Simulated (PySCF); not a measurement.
# Timings for C7H11F: revPBE and PBE0

C7H11F (SMILES FC1CCC12CCC2) has 19 atoms, and is taken here as neutral and with spin multiplicity 1. A TDDFT calculation at the PBE0/def2-SVPD level (251 basis functions) needed 48 s in PySCF, on 1 thread of an Arm Neoverse V2.

Neighbour distances: C–F 1.37 Å, C–C 1.53 to 1.54 Å, C–H 1.09 Å. TDDFT calculations with polarisability, run with PySCF 2.14.0 (with in-house routines). Settings: density fitting. Hardware for each run: 1 thread of an Arm Neoverse V2.
- revPBE (6-31++G**, 210 functions; 1 singlet): 36 s; lowest singlet excitation 5.86 eV, HOMO–LUMO gap 5.85 eV
- PBE0 (def2-SVPD, 251 functions; 6 singlets and 2 triplets; also fields on a grid): 48 s; lowest singlet excitation 7.53 eV, HOMO–LUMO gap 8.63 eV

No ratio is drawn from the two times, since the runs differ in settings.

Each time is the wall time of a single run on a shared host, where other jobs can slow it. Results belong to these settings; their convergence is not shown here.
